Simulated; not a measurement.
Si2PH5O at 3 levels of theory: results, times and hardware

Si2PH5O (SMILES [H][Si-]=[O+][SiH2]P) has 9 atoms, and is taken here as neutral and with spin multiplicity 1. A run at the CCSD(T)/def2-SVP level (93 basis functions) took 13 s, on 1 thread of an Intel Xeon at 2.5 GHz (Skylake/Cascade Lake). Every run below took under a minute.

Neighbour distances: Si–P 2.26 Å, Si–O 1.67 to 1.68 Å, P–H 1.43 Å, Si–H 1.49 to 1.56 Å. Single points, run with an electronic-structure code. Each run used 1 thread of an Intel Xeon at 2.5 GHz (Skylake/Cascade Lake).

Method   Basis                       Energy (hartree)  Correlation energy (hartree)  Wall time  Notes
MP2      def2-TZVPP (227 functions)  −997.09943        −0.61659                      22 s       16 frozen orbitals
CCSD(T)  def2-SVP (93 functions)     −996.61179        −0.55631                      13 s       16 frozen orbitals

No cost ratio is given, since the runs differ in settings.

Another geometry was used too. Neighbour distances: Si–P 2.24 Å, Si–O 1.62 to 1.64 Å, P–H 1.38 Å, Si–H 1.46 to 1.49 Å. Single point, run with an electronic-structure code. Settings: def2-SVP (93 functions); no search from other starts. r²SCAN-D4 took 5.1 s on 1 thread of an Intel Xeon at 2.5 GHz (Skylake/Cascade Lake). Result: energy −998.11231 hartree.

The CCSD(T)/def2-SVP run was launched with:
    dft run input.yaml --threads 1 --pin off --max-ram 2610MiB --events-out events.jsonl --progress --plain --runs-dir runs

Each time is the wall time of a single run on a host shared with other jobs, which makes it rough. The program was a development build of December 2026, and later builds may differ in speed. Unless noted, its times include a search for a lower state from other starts. The results hold for the settings shown, and need not be converged.
